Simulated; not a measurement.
# CH9GaGeOSi at 8 levels of theory: results, times and hardware

CH9GaGeOSi has 14 atoms, and is taken here with a charge of +1 and with spin multiplicity 2. A run at the CCSD(T)/def2-TZVPP level (326 basis functions) took 98 s, on one NVIDIA H100 GPU and 2 threads of an AMD EPYC 7R13 (Zen 3). Every run below took under five minutes.

Neighbour distances include: Ge–Si 2.38 Å, Ga–Si 2.85 Å, Ga–O 2.24 Å, Ga–C 2.02 Å. Single points, run with an electronic-structure code. Settings: unrestricted. Each run used one NVIDIA H100 GPU and 2 threads of an AMD EPYC 7R13 (Zen 3).

| Method | Basis | Energy (hartree) | Correlation energy (hartree) | Wall time | Notes |
| --- | --- | --- | --- | --- | --- |
| PBE-D4 | def2-TZVPP (326 functions) | −4408.97739 | – | 18 s |  |
| r²SCAN-D4 | def2-TZVPP (326 functions) | −4409.76723 | – | 18 s |  |
| B3LYP-D4 | def2-TZVPP (326 functions) | −4410.01116 | – | 8.0 s |  |
| PBE0-D4 | def2-TZVPP (326 functions) | −4409.10404 | – | 9.5 s |  |
| ωB97M-V | def2-TZVPP (326 functions) | −4409.55342 | – | 16 s |  |
| B2PLYP | def2-TZVPP (326 functions) | −4408.91192 | – | 15 s | 25 frozen orbitals |
| MP2 | def2-QZVPP (632 functions) | −4406.96315 | −1.54744 | 20 s | 25 frozen orbitals |
| CCSD(T) | def2-TZVPP (326 functions) | −4406.40781 | −1.09016 | 98 s | 25 frozen orbitals |

No ratio to PBE-D4/def2-TZVPP is drawn for the higher levels, because of different settings or searches for a lower state.

The CCSD(T)/def2-TZVPP run was launched with `dft run in.yaml --threads 2 --pin off --events-out ev --progress --plain --max-ram 32768MiB --backend cuda --devices 0, --max-vram 18GiB`.

Each time is the wall time of a single run on a shared host, where other jobs can slow it. Other jobs may have used the GPU too. The program was a development build of December 2026, and later builds may differ in speed. Unless noted, its times include a search for a lower state from other starts. The results hold for the settings shown, and need not be converged.
